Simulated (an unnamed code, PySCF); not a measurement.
What MP2 cost for C7H6O2

C7H6O2 (SMILES O=Cc1ccccc1O) has 15 atoms, and is taken here as neutral and with spin multiplicity 1. A run at the MP2/def2-TZVPP level (363 basis functions) finished in 14 s in the unnamed code, on 4 threads of an Arm Neoverse V1.

Neighbour distances: C–O 1.22 to 1.33 Å, C–C 1.38 to 1.44 Å, O–H 0.99 Å, C–H 1.08 to 1.11 Å. NMR calculations, computed with PySCF 2.14.0 (with in-house routines). Settings: pcSseg-2 (408 functions); density fitting. Each run used 2 threads of an Intel Xeon Platinum 8559C (Emerald Rapids).

Method   Mean C shielding (ppm)  Mean H shielding (ppm)  HOMO–LUMO gap (eV)  Notes
KT3      44.4                    23.02                   3.10
B97-2    37.5                    22.81                   4.60
PBE0     35.0                    22.63                   4.87                also field gradients and a triplet excitation
ωB97X-D  33.5                    22.73                   8.30

Another geometry was used too. Neighbour distances: C–O 1.22 to 1.32 Å, C–C 1.38 to 1.45 Å, O–H 0.99 Å, C–H 1.09 to 1.12 Å. Single points, computed with the unnamed code. Each one ran with 4 threads of an Arm Neoverse V1.

Method   Basis                       Energy (hartree)  Correlation energy (hartree)  Wall time  Notes
MP2      def2-TZVPP (363 functions)  −420.01770        −1.55922                      14 s       9 frozen orbitals
CCSD(T)  def2-SVP (156 functions)    −419.34416        −1.36110                      57 s       9 frozen orbitals

No ratio is drawn from the two times, since the runs differ in settings.

Another geometry was used too. Neighbour distances: C–O 1.21 to 1.35 Å, C–C 1.37 to 1.46 Å, O–H 0.96 Å, C–H 1.08 to 1.11 Å. Single point, run with the unnamed code. Settings: def2-SVP (156 functions); no search from other starts. r²SCAN-D4 took 2.2 s on 4 threads of an Arm Neoverse V1. Result: energy −420.25688 hartree.

The MP2/def2-TZVPP run was launched with:
    dft run input.yaml --threads 4 --pin off --max-ram 8700MiB --events-out events.jsonl --progress --plain --runs-dir runs

Each time is the wall time of a single run on a host shared with other jobs, which makes it rough. The unnamed code was a development build of December 2026, and later builds may differ in speed. Unless noted, its times include a search for a lower state from other starts. The results hold for the settings shown, and need not be converged.
